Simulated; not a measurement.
# Timings for CH4AlClO2: PBE, CCSD(T) and more

CH4AlClO2 (SMILES O[CH2][Al]([OH])[Cl]) has 9 atoms, and is taken here as neutral and with spin multiplicity 1. A run at the CCSD(T)/def2-TZVPP level (233 basis functions) needed 61 s, on 4 threads of an Intel Xeon Platinum 8488C (Sapphire Rapids). Every run below took under five minutes.

Neighbour distances include: Al–Cl 2.11 Å, Al–O 1.68 Å, Al–C 1.96 Å, C–O 1.42 Å. Single points, computed with an electronic-structure code. Hardware for each run: 4 threads of an Intel Xeon Platinum 8488C (Sapphire Rapids).

| Method | Basis | Energy (hartree) | Correlation energy (hartree) | HOMO–LUMO gap (eV) | Dipole (D) | Wall time | Notes |
| --- | --- | --- | --- | --- | --- | --- | --- |
| PBE-D4 | def2-TZVPP (233 functions) | −893.28644 | – | 4.66 | 1.63 | 2.5 s | also forces |
| r²SCAN-D4 | def2-TZVPP (233 functions) | −893.66707 | – | 5.36 | 1.73 | 3.9 s | also forces |
| B3LYP-D4 | def2-TZVPP (233 functions) | −893.87008 | – | 6.45 | 1.78 | 3.9 s | also forces |
| PBE0-D4 | def2-TZVPP (233 functions) | −893.34949 | – | 6.99 | – | 2.5 s |  |
| ωB97X-V | def2-TZVPP (233 functions) | −893.64699 | – | 11.33 | – | 6.0 s |  |
| B2PLYP | def2-TZVPP (233 functions) | −893.44292 | – | – | – | 4.4 s | 13 frozen orbitals |
| MP2 | def2-QZVPP (431 functions) | −892.59155 | −0.99285 | – | – | 15 s | 13 frozen orbitals |
| CCSD(T) | def2-TZVPP (233 functions) | −892.55493 | −0.98526 | – | – | 61 s | 13 frozen orbitals |

At the same numerical settings on the same kind of machine, r²SCAN-D4/def2-TZVPP took about 1.6 times as long as PBE-D4/def2-TZVPP, and B3LYP-D4/def2-TZVPP about 1.6 times. No ratio to PBE-D4/def2-TZVPP is drawn for the other higher levels, since the runs differ in settings.

The CCSD(T)/def2-TZVPP run was launched with `dft run in.yaml --threads 4 --pin off --events-out ev --progress --plain --max-ram 10444MiB`.

Times are wall-clock times, each measured once on a shared host, where other jobs can slow it. The times of the program are those of a development build of December 2026. Unless noted, its times include a search for a lower state from other starts. Results belong to these settings; their convergence is not shown here.
